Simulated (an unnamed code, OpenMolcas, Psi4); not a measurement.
# The cost of calculations on GeH2O2

GeH2O2 (SMILES [OH][Ge][OH]) has 5 atoms, and is taken here as neutral and with spin multiplicity 3, which need not be its ground state. A run at the CCSD(T)/def2-SVPD level (100 basis functions) needed 63 s in the unnamed code, on 1 thread of an Intel Xeon 6975P-C (Granite Rapids).

Neighbour distances: Ge–O 1.79 Å, O–H 0.96 Å. Single points, run with the unnamed code. Settings: def2-SVPD (100 functions); unrestricted. Each run used 1 thread of an Intel Xeon 6975P-C (Granite Rapids).

| Method | Energy (hartree) | Correlation energy (hartree) | Wall time | Notes |
| --- | --- | --- | --- | --- |
| PBE | −2227.73716 | – | 6.0 s |  |
| revPBE | −2228.00184 | – | 5.7 s |  |
| r²SCAN | −2228.12835 | – | 10 s |  |
| HF | −2225.83251 | – | 3.0 s |  |
| B3LYP | −2228.24860 | – | 7.2 s |  |
| PBE0 | −2227.78560 | – | 6.6 s |  |
| ωB97M-V | −2228.04657 | – | 41 s |  |
| PBE-QIDH | −2227.39891 | – | 8.1 s | 11 frozen orbitals |
| MP2 | −2226.42388 | −0.59137 | 3.6 s | 11 frozen orbitals |
| RPA@PBE | −2226.66210 | −0.88133 | 9.9 s | 11 frozen orbitals |
| CCSD(T) | −2226.44312 | −0.61061 | 63 s | 11 frozen orbitals |

No ratio to PBE is drawn for the higher levels, because of different settings or searches for a lower state. MP2 gives 97 % of the correlation energy of CCSD(T).

The geometry is the same as above. Single points, computed with Psi4 1.11. Settings: def2-SVPD (100 functions); unrestricted.

| Method | Energy (hartree) | Correlation energy (hartree) | Dipole (D) | Notes |
| --- | --- | --- | --- | --- |
| M06-L | −2228.11274 | – | 1.06 | also forces |
| HF | −2225.83251 | – | 0.62 | also forces |
| M06-2X | −2228.16094 | – | 0.79 | also forces |
| B2PLYP | −2227.71063 | – | – | 11 frozen orbitals; density fitting for correlation |
| MP2 | −2226.42388 | −0.59137 | – | 11 frozen orbitals |
| CCSD | −2226.42548 | −0.59298 | – | 11 frozen orbitals |

With matching settings and hardware, M06-2X took about as long as M06-L. No ratio to M06-L is drawn for B2PLYP, MP2 or CCSD, since the runs differ in hardware or settings. MP2 gives 100 % of the correlation energy of CCSD.

The geometry is the same as above. Single points, run with OpenMolcas 26.06. Settings: def2-SVPD (100 functions); unrestricted. Hardware for each run: 1 thread of an Intel Xeon 6975P-C (Granite Rapids).

| Method | Energy (hartree) | Dipole (D) |
| --- | --- | --- |
| PBE | −2227.73716 | 1.09 |
| r²SCAN | −2228.12824 | 0.94 |
| HF | −2225.83251 | 0.62 |
| PBE0 | −2227.78560 | 0.91 |

The CCSD(T) run was launched with `dft run run.yaml --threads 1 --pin off --max-ram 3480MiB --events-out events.jsonl --progress --plain --runs-dir runs`.

Times are wall-clock times, each measured once on a host shared with other jobs, which makes it rough. The unnamed code was a development build of December 2026, and later builds may differ in speed. Unless noted, its times include a search for a lower state from other starts. The results hold for the settings shown, and need not be converged.
